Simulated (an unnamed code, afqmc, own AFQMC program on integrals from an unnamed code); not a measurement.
HfF at 15 levels of theory: results, times and hardware

HfF has 2 atoms, and is taken here as neutral and with spin multiplicity 2. A run at the CCSDT(Q)/def2-TZVPP level (87 basis functions) took 39 s in the unnamed code, on one NVIDIA H100 GPU and 2 threads of an AMD EPYC 7R13 (Zen 3).

Neighbour distances: Hf–F 1.86 Å. The geometry need not be a minimum. Single points, computed with the unnamed code. Settings: unrestricted; core potential.

Method    Basis                       Energy (hartree)  Correlation energy (hartree)  Wall time  Hardware                                            Notes
PBE       def2-SVP (46 functions)     −147.66907        –                             10 s       1 thread, Arm Neoverse V1
r²SCAN    def2-SVP (46 functions)     −147.71475        –                             41 s       1 thread, Arm Neoverse V1
HF        def2-SVP (46 functions)     −146.82279        –                             1.2 s      1 thread, Arm Neoverse V1
B3LYP     def2-SVP (46 functions)     −147.76494        –                             2.7 s      1 thread, Arm Neoverse V1
PBE0      def2-SVP (46 functions)     −147.63100        –                             3.6 s      1 thread, Arm Neoverse V1
ωB97M-V   def2-SVP (46 functions)     −147.64067        –                             16 s       1 thread, Arm Neoverse V1
B2PLYP    def2-SVP (46 functions)     −147.50003        –                             4.8 s      1 thread, Arm Neoverse V1                           5 frozen orbitals
B2PLYP    def2-QZVPP (138 functions)  −147.67595        –                             12 s       1 × NVIDIA H100 + 2 threads, AMD EPYC 7R13 (Zen 3)  5 frozen orbitals
MP2       def2-SVP (46 functions)     −147.18190        −0.35911                      1.1 s      1 thread, Arm Neoverse V1                           1 frozen orbital
RPA@PBE   def2-SVP (46 functions)     −147.18814        −0.39836                      22 s       1 thread, Arm Neoverse V1                           5 frozen orbitals
CCSD(T)   def2-SVP (46 functions)     −147.20126        −0.37847                      23 s       1 thread, Arm Neoverse V1                           1 frozen orbital; also forces
CCSDT(Q)  def2-SVP (46 functions)     −147.08321        −0.26041                      45 s       1 thread, Arm Neoverse V1                           5 frozen orbitals

No ratio to PBE/def2-SVP is drawn for the higher levels, because of different hardware or settings or searches for a lower state. ⟨S²⟩ of the unrestricted determinant reaches 0.95, against 0.75 for a pure spin state. MP2/def2-SVP gives 95 % of the correlation energy of CCSD(T)/def2-SVP. A busy host probably lengthened the run of B2PLYP/def2-QZVPP.

The geometry is the same as above. Single points, run with afqmc (an in-house AFQMC program). Settings: unrestricted; 11 correlated electrons; integrals made beforehand.

Method    Basis                     Energy (hartree)  Hardware                                            Notes
AFQMC/HF  def2-SVP (46 functions)   −147.08101        1 thread, Arm Neoverse V1                           phaseless, with the HF trial state; statistical error 2.02 millihartree
AFQMC/HF  def2-TZVP (71 functions)  −147.29879        1 × NVIDIA H100 + 2 threads, AMD EPYC 7R13 (Zen 3)  phaseless, with the HF trial state; statistical error 0.99 millihartree

Neighbour distances at the start: Hf–F 1.86 Å. Geometry optimisations, computed with the unnamed code. Settings: def2-TZVPP (87 functions); unrestricted; core potential. Each run used 2 threads of an Arm Neoverse V1.

Method     Energy (hartree)  Dipole (D)  Wall time  Notes
PBE-D4     −147.80337        1.57        18 s
r²SCAN-D4  −147.85238        1.58        75 s
B3LYP-D4   −147.90144        1.90        7.8 s
B2PLYP     −147.72434        –           27 s       1 frozen orbital

No ratio to PBE-D4 is drawn for r²SCAN-D4, B3LYP-D4 or B2PLYP, because of possibly different numbers of steps. ⟨S²⟩ of the unrestricted determinant reaches 0.93, against 0.75 for a pure spin state.

Another geometry was used too. Neighbour distances: Hf–F 1.89 Å. Single points, computed with the unnamed code. Settings: def2-TZVPP (87 functions); core potential.

Method    Energy (hartree)  Correlation energy (hartree)  Wall time  Hardware                                            Notes
PBE       −147.80198        –                             9.5 s      1 thread, AMD EPYC 7R13 (Zen 3)                     unrestricted
CCSD(T)   −147.30658        −0.34723                      41 s       1 × NVIDIA H100 + 2 threads, AMD EPYC 7R13 (Zen 3)  5 frozen orbitals; restricted open-shell
CCSDT(Q)  −147.30780        −0.34846                      39 s       1 × NVIDIA H100 + 2 threads, AMD EPYC 7R13 (Zen 3)  5 frozen orbitals; restricted open-shell

No ratio to PBE is drawn for CCSD(T) or CCSDT(Q), since the runs differ in hardware and settings. CCSDT(Q) lies 1.22 millihartree below CCSD(T).

The CCSDT(Q)/def2-TZVPP run was launched with:
    dft run in.yaml --threads 2 --pin off --events-out ev --progress --plain --max-ram 24576MiB --backend cuda --devices 0, --max-vram 18GiB

Each time is the wall time of a single run on a shared host, where other jobs can slow it. Other jobs may have used the GPU too. The times of the unnamed code are those of a development build of December 2026. Unless noted, its times include a search for a lower state from other starts. Results belong to these settings; their convergence is not shown here.
